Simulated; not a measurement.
# How long does B2PLYP take for Mg2H2Cl2?

Mg2H2Cl2 has 6 atoms, and is taken here with a charge of +1 and with spin multiplicity 2. A run at the B2PLYP/def2-TZVP level (150 basis functions) needed 3.6 s, on 2 threads of an Intel Xeon 6975P-C (Granite Rapids), building on an earlier run. Every run below took under a minute.

Neighbour distances: Mg–Cl 2.40 Å, Mg–Mg 3.38 Å, Mg–H 1.69 Å. Single points, run with an electronic-structure code. Settings: def2-TZVP (150 functions); unrestricted; no search from other starts; started from an earlier run. Hardware for each run: 2 threads of an Intel Xeon 6975P-C (Granite Rapids).
- PBE-D4: 2.0 s; energy −1320.98637 hartree
- r²SCAN-D4: 4.2 s; energy −1321.50353 hartree
- HSE06-D4: 3.0 s; energy −1321.06308 hartree
- PBE0-D4: 2.9 s; energy −1321.08782 hartree
- ωB97X-V: 17 s; energy −1321.37204 hartree
- B2PLYP (12 frozen orbitals): 3.6 s; energy −1321.19951 hartree

No ratio to PBE-D4 is drawn for the higher levels, because of a start from an earlier run.

The B2PLYP run was launched with `dft run in.yaml --threads 2 --pin off --events-out ev --progress --plain --max-ram 4352MiB`.

Times are wall-clock times, each measured once on a host shared with other jobs, which makes it rough. The times of the program are those of a development build of December 2026. Results belong to these settings; their convergence is not shown here.
